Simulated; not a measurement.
# The cost of calculations on C2H11NO2Si2

C2H11NO2Si2 (SMILES CCO[SiH2]O[SiH2]N) has 18 atoms, and is taken here as neutral and with spin multiplicity 1. A run at the CCSD(T)/def2-SVP level (161 basis functions) took 52 s, on 4 threads of an Arm Neoverse V1. Every run below took under a minute.

Neighbour distances include: Si–O 1.65 to 1.67 Å, Si–N 1.72 Å, C–O 1.41 Å, C–C 1.51 Å. Single points, run with an electronic-structure code. Hardware for each run: 4 threads of an Arm Neoverse V1.
- MP2 (def2-TZVPP, 393 functions; 15 frozen orbitals): 13 s; energy −865.79004 hartree, correlation energy −1.28064 hartree
- CCSD(T) (def2-SVP, 161 functions; 15 frozen orbitals): 52 s; energy −865.06529 hartree, correlation energy −1.12026 hartree

No cost ratio is given, since the runs differ in settings.

Another geometry was used too. Neighbour distances include: Si–O 1.62 Å, Si–N 1.72 Å, C–O 1.40 Å, C–C 1.52 Å. Single point, computed with an electronic-structure code. Settings: def2-SVP (161 functions); no search from other starts. r²SCAN-D4 took 2.8 s on 4 threads of an Arm Neoverse V1. Result: energy −866.54571 hartree.

The CCSD(T)/def2-SVP run was launched with `dft run input.yaml --threads 4 --pin off --max-ram 7830MiB --events-out events.jsonl --progress --plain --runs-dir runs`.

Times are wall-clock times, each measured once on a host shared with other jobs, which makes it rough. The program was a development build of December 2026, and later builds may differ in speed. Unless noted, its times include a search for a lower state from other starts. Results belong to these settings; their convergence is not shown here.
